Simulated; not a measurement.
The cost of calculations on CH10BNOSi2

CH10BNOSi2 (SMILES B[SiH2]N[SiH2]OC) has 16 atoms, and is taken here as neutral and with spin multiplicity 1. A run at the CCSD(T)/def2-SVP level (142 basis functions) needed 12 s, on 2 threads of an Intel Xeon 6975P-C (Granite Rapids).

Neighbour distances include: Si–O 1.67 Å, Si–N 1.74 to 1.75 Å, B–Si 2.01 Å, C–O 1.41 Å. Single points, run with an electronic-structure code. Each one ran with 2 threads of an Intel Xeon 6975P-C (Granite Rapids).

Method   Basis                       Energy (hartree)  Correlation energy (hartree)  Wall time  Notes
MP2      def2-TZVPP (348 functions)  −776.68124        −0.96701                      9.0 s      14 frozen orbitals
CCSD(T)  def2-SVP (142 functions)    −776.13870        −0.87141                      12 s       14 frozen orbitals

No ratio is drawn from the two times, since the runs differ in settings.

Another geometry was used too. Neighbour distances include: Si–O 1.62 Å, Si–N 1.73 to 1.74 Å, B–Si 1.95 Å, C–O 1.39 Å. Single point, computed with an electronic-structure code. Settings: def2-SVP (142 functions); no search from other starts. r²SCAN-D4 took 1.6 s on 2 threads of an Intel Xeon 6975P-C (Granite Rapids). Result: energy −777.45127 hartree, HOMO–LUMO gap 2.86 eV.

The CCSD(T)/def2-SVP run was launched with:
    dft run input.yaml --threads 2 --pin off --max-ram 5220MiB --events-out events.jsonl --progress --plain --runs-dir runs

Each time is the wall time of a single run on a shared host, where other jobs can slow it. The program was a development build of December 2026, and later builds may differ in speed. Unless noted, its times include a search for a lower state from other starts. Results belong to these settings; their convergence is not shown here.
